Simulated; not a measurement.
# The cost of calculations on CH4FMgNO

CH4FMgNO has 9 atoms, and is taken here as neutral and with spin multiplicity 1. A run at the r²SCAN-D4/def2-SVP level (94 basis functions) finished in 1.8 s, on 2 threads of an Arm Neoverse V1. Every run below took under ten seconds.

Neighbour distances include: Mg–F 1.76 Å, Mg–O 2.21 Å, Mg–N 2.19 Å, Mg–C 2.36 Å. Single points, run with an electronic-structure code. Each one ran with 2 threads of an Arm Neoverse V1.

| Method | Basis | Energy (hartree) | Wall time | Notes |
| --- | --- | --- | --- | --- |
| r²SCAN-D4 | def2-SVP (94 functions) | −470.01729 | 1.8 s | no search from other starts |
| HF | STO-3G (33 functions) | −462.42120 | 0.14 s |  |

No ratio is drawn from the two times, since the runs differ in settings.

The r²SCAN-D4/def2-SVP run was launched with `dft run input.yaml --threads 2 --pin off --max-ram 4350MiB --events-out events.jsonl --progress --plain --runs-dir runs`.

Times are wall-clock times, each measured once on a host shared with other jobs, which makes it rough. The times of the program are those of a development build of December 2026. Unless noted, its times include a search for a lower state from other starts. The results hold for the settings shown, and need not be converged.
